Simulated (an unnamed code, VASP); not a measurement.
# How long does HSE06 take for Ga12Sb5As7?

The system is an interface cell of composition Ga12Sb5As7. A run at the HSE06 level (24 atoms, 4×4×1 k mesh) finished in 58 s in the unnamed code, on one NVIDIA H100 GPU and 4 threads of an AMD EPYC 7R13 (Zen 3).

Cell: 24 atoms, edges of 4.323, 4.323 and 33.501 Å, angles of 90°. Single point with forces, populations, fields on a grid and analysis of states, computed with the unnamed code. Settings: plane waves to 420 eV with PAW; a 4×4×1 k mesh; no spin polarisation. HSE06 took 58 s on one NVIDIA H100 GPU and 4 threads of an AMD EPYC 7R13 (Zen 3). Result: gap 0.38 eV, largest force 0.037 eV/Å.

The cell is the same as above. Single point with forces, stress and fields on a grid, run with VASP 6.6.1. Settings: plane waves to 400 eV with PAW (As, Ga_d, Sb); a 6×6×1 k mesh; no spin polarisation; PBEsol, with 1 MPI rank on an Intel Xeon. Result: gap 0.19 eV, largest force 0.014 eV/Å.

The HSE06 run was launched with `dft run in.yaml --threads 4 --pin off --max-ram 61750MiB --runs-dir r --events-out ev --progress --plain --backend cuda --devices 0, --max-vram 37GiB`.

Each time is the wall time of a single run on a host shared with other jobs, which makes it rough. Other jobs may have used the GPU too. The times of the unnamed code are those of a development build of December 2026. Gaps lie between the cell's highest filled and lowest empty level on the k mesh. The results hold for the settings shown, and need not be converged.
